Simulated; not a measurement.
# C8H12O6Si: results and run times by method

C8H12O6Si has 27 atoms, and is taken here as neutral and with spin multiplicity 3, which need not be its ground state. A run at the PBE0-D4/def2-SVP level (274 basis functions) finished in 17 s, on 4 threads of an Arm Neoverse V2. Every run below took under a minute.

Neighbour distances include: Si–O 1.70 to 1.71 Å, Si–C 1.84 Å, C–O 1.21 to 1.37 Å, C–C 1.35 to 1.51 Å. Single points, computed with an electronic-structure code. Settings: def2-SVP (274 functions); unrestricted; no search from other starts. Each one ran with 4 threads of an Arm Neoverse V2.
- PBE-D4 (started from an earlier run): 11 s; energy −1051.29155 hartree
- r²SCAN-D4 (started from an earlier run): 20 s; energy −1051.86957 hartree
- PBE0-D4: 17 s; energy −1051.34278 hartree

No ratio to PBE-D4 is drawn for r²SCAN-D4 or PBE0-D4, because of different settings or a start from an earlier run.

The PBE0-D4 run was launched with `dft run in.yaml --threads 4 --pin off --events-out ev --progress --plain --max-ram 6963MiB`.

Each time is the wall time of a single run on a shared host, where other jobs can slow it. The times of the program are those of a development build of December 2026. Results belong to these settings; their convergence is not shown here.
